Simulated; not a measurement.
# How long does B3LYP take for ZrNH6O2Cl?

ZrNH6O2Cl has 11 atoms, and is taken here as neutral and with spin multiplicity 1. A geometry optimisation at the B3LYP-D4/def2-SVP level (121 basis functions) finished in 32 s, on 4 threads of an Arm Neoverse V2. Every run below took under five minutes.

Neighbour distances at the start include: Zr–Cl 2.49 Å, Zr–O 1.92 Å, Zr–N 2.03 Å, O–H 0.96 Å. No bond of normal length joins ZrNH4O2Cl and H2, which come within 2.58 Å. Geometry optimisation, computed with an electronic-structure code. Settings: def2-SVP (121 functions); core potential. B3LYP-D4 took 32 s on 4 threads of an Arm Neoverse V2. Result: energy −716.03358 hartree, dipole 3.50 D.

Neighbour distances at the start include: Zr–Cl 2.50 Å, Zr–O 1.91 to 1.92 Å, Zr–N 2.04 Å, O–H 0.94 Å. No bond of normal length joins ZrNH4O2Cl and H2, which come within 2.58 Å. Geometry optimisation, computed with an electronic-structure code. Settings: def2-SVP (121 functions); core potential. HF took 63 s on 2 threads of an Arm Neoverse V1. Result: energy −713.62068 hartree, dipole 3.80 D.

The B3LYP-D4 run was launched with `dft run input.yaml --threads 4 --pin off --max-ram 5120MiB --backend cpu --events-out ev --progress --plain --runs-dir out`.

Each time is the wall time of a single run on a host shared with other jobs, which makes it rough. The program was a development build of December 2026, and later builds may differ in speed. Unless noted, its times include a search for a lower state from other starts. Results belong to these settings; their convergence is not shown here.
